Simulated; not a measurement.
# How long does HSE06 take for Mo23S48?

The system is a supercell of composition Mo23S48 with a charge of −4 per cell. A run at the HSE06 level (71 atoms, 1×1×1 shifted k mesh) finished in 45 s, on one NVIDIA H100 GPU and 4 threads of an AMD EPYC 7R13 (Zen 3). Every run below took under a minute.

Cell: 71 atoms, edges of 10.816, 10.816 and 12.080 Å, angles of 90°, 90° and 120°, 17.24 Å³ per atom. Single points with forces, run with an electronic-structure code. Settings: a 1×1×1 shifted k mesh; no spin polarisation. Each run used one NVIDIA H100 GPU and 4 threads of an AMD EPYC 7R13 (Zen 3).
- r²SCAN (plane waves to 500 eV with PAW): 7.8 s; gap 0.29 eV, largest force 0.223 eV/Å
- HSE06 (plane waves to 420 eV with PAW): 45 s; largest force 0.573 eV/Å

No cost ratio is given, since the runs differ in settings. At one k point in this cell, the results of HSE06 may be off.

Times are wall-clock times, each measured once on a shared host, where other jobs can slow it. Other jobs may have used the GPU too. The program was a development build of December 2026, and later builds may differ in speed. Gaps lie between the cell's highest filled and lowest empty level on the k mesh. Results belong to these settings; their convergence is not shown here.
